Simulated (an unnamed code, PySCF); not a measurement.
What PBE and CCSDT(Q) cost for CH4N

CH4N has 6 atoms, and is taken here with a charge of +1 and with spin multiplicity 1. A run at the CCSDT(Q)/cc-pVDZ level (48 basis functions) finished in 17 s in the unnamed code, on 1 thread of an Arm Neoverse V1.

Neighbour distances: C–N 1.43 Å, N–H 1.02 Å, C–H 1.09 to 1.10 Å. Single points, computed with the unnamed code. Each one ran with 1 thread of an Arm Neoverse V1.

Method    Basis                    Energy (hartree)  Correlation energy (hartree)  Wall time  Notes
PBE       cc-pVDZ (48 functions)   −94.69506         –                             3.7 s      unrestricted
r²SCAN    cc-pVDZ (48 functions)   −94.76290         –                             7.5 s      unrestricted
HF        cc-pVDZ (48 functions)   −94.24933         –                             0.63 s     unrestricted
B3LYP     cc-pVDZ (48 functions)   −94.81904         –                             2.7 s      unrestricted
PBE0      cc-pVDZ (48 functions)   −94.70305         –                             2.6 s      unrestricted
ωB97M-V   cc-pVDZ (48 functions)   −94.76076         –                             11 s       unrestricted
B2PLYP    cc-pVDZ (48 functions)   −94.71022         –                             3.1 s      2 frozen orbitals; unrestricted
MP2       def2-SVP (48 functions)  −94.42264         −0.27796                      0.67 s     no frozen orbitals; also forces
RPA@PBE   cc-pVDZ (48 functions)   −94.70374         −0.48838                      4.9 s      2 frozen orbitals; unrestricted
CCSD      cc-pVDZ (48 functions)   −94.54410         −0.29477                      4.8 s      2 frozen orbitals; unrestricted
CCSD(T)   cc-pVDZ (48 functions)   −94.55282         −0.30348                      4.7 s      2 frozen orbitals; unrestricted
CCSDT(Q)  cc-pVDZ (48 functions)   −94.55442         −0.32564                      17 s       2 frozen orbitals

No ratio to PBE/cc-pVDZ is drawn for the higher levels, because of different settings or searches for a lower state. ⟨S²⟩ of the unrestricted determinant reaches 0.74, against 0.00 for a pure spin state.

Neighbour distances: C–N 1.43 Å, N–H 1.02 Å, C–H 1.09 to 1.10 Å. Single points, computed with PySCF 2.14.0. Settings: STO-3G (14 functions).

Method    Energy (hartree)  Correlation energy (hartree)  HOMO–LUMO gap (eV)  Hardware                                             Notes
PBE       −93.51567         –                             0.37                1 thread, Arm Neoverse V2
r²SCAN    −93.58775         –                             1.13                1 thread, Arm Neoverse V2
PBE0      −93.53348         –                             3.66                1 thread, Arm Neoverse V2
B2PLYP    −93.48490         –                             –                   1 thread, Intel Xeon Platinum 8259CL (Cascade Lake)  2 frozen orbitals
MP2       −93.18149         −0.09426                      –                   1 thread, Arm Neoverse V2                            2 frozen orbitals
CISD      −93.21116         −0.12393                      –                   1 thread, Arm Neoverse V2                            2 frozen orbitals
CCSD(T)   −93.22138         −0.13414                      –                   1 thread, Arm Neoverse V2                            2 frozen orbitals
CCSDT(Q)  −93.22235         −0.13511                      –                   1 thread, Arm Neoverse V2                            2 frozen orbitals

No ratio to PBE is drawn for the higher levels, because of different hardware or a very short run. CCSDT(Q) lies 0.97 millihartree below CCSD(T).

The geometry is the same as just above. Single points, run with the unnamed code. Settings: unrestricted.

Method   Basis                       Energy (hartree)  Wall time  Hardware                   Notes
PBEsol   aug-pcseg-1 (82 functions)  −94.28381         3.6 s      1 thread, Arm Neoverse V2  density fitting; low accuracy setting
full CI  STO-3G (14 functions)       −93.22237         4.2 s      1 thread, Arm Neoverse V1  2 frozen orbitals

No cost ratio is given, since the runs differ in hardware and settings. ⟨S²⟩ of the unrestricted determinant reaches 0.77, against 0.00 for a pure spin state.

The CCSDT(Q)/cc-pVDZ run was launched with:
    dft run in.yaml --threads 1 --pin off --events-out ev --progress --plain --max-ram 2393MiB

Each time is the wall time of a single run on a host shared with other jobs, which makes it rough. The times of the unnamed code are those of a development build of December 2026. Unless noted, its times include a search for a lower state from other starts. The results hold for the settings shown, and need not be converged.
